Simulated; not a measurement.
# Timings for Si32C31AsH: r²SCAN and HSE06

The system is a supercell of composition Si32C31AsH with a charge of +1 per cell. A run at the HSE06 level (65 atoms, 1×1×1 shifted k mesh) finished in 4.1 min, on 7 threads of an Arm Neoverse V2. Every run below took under five minutes.

Cell: 65 atoms, edges of 8.714 Å, angles of 90°, 10.18 Å³ per atom. Single points with forces, populations and analysis of states, computed with an electronic-structure code. Settings: a 1×1×1 shifted k mesh; spin-polarised; symmetry off. Hardware for each run: 7 threads of an Arm Neoverse V2.

| Method | Basis | Gap (eV) | Largest force (eV/Å) | Net moment (μB) | Wall time |
| --- | --- | --- | --- | --- | --- |
| r²SCAN | PAW, 500 eV | 0.96 | 0.299 | 1.00 | 46 s |
| HSE06 | PAW, 420 eV | – | 0.188 | – | 4.1 min |

No cost ratio is given, since the runs differ in settings. At one k point in this cell, the results of HSE06 may be off.

Each time is the wall time of a single run on a shared host, where other jobs can slow it. The times of the program are those of a development build of December 2026. With spin, its times can include a search for a lower state. Gaps lie between the cell's highest filled and lowest empty level on the k mesh. The 1×1×1 mesh is coarse, and a denser one would cost more. The results hold for the settings shown, and need not be converged.
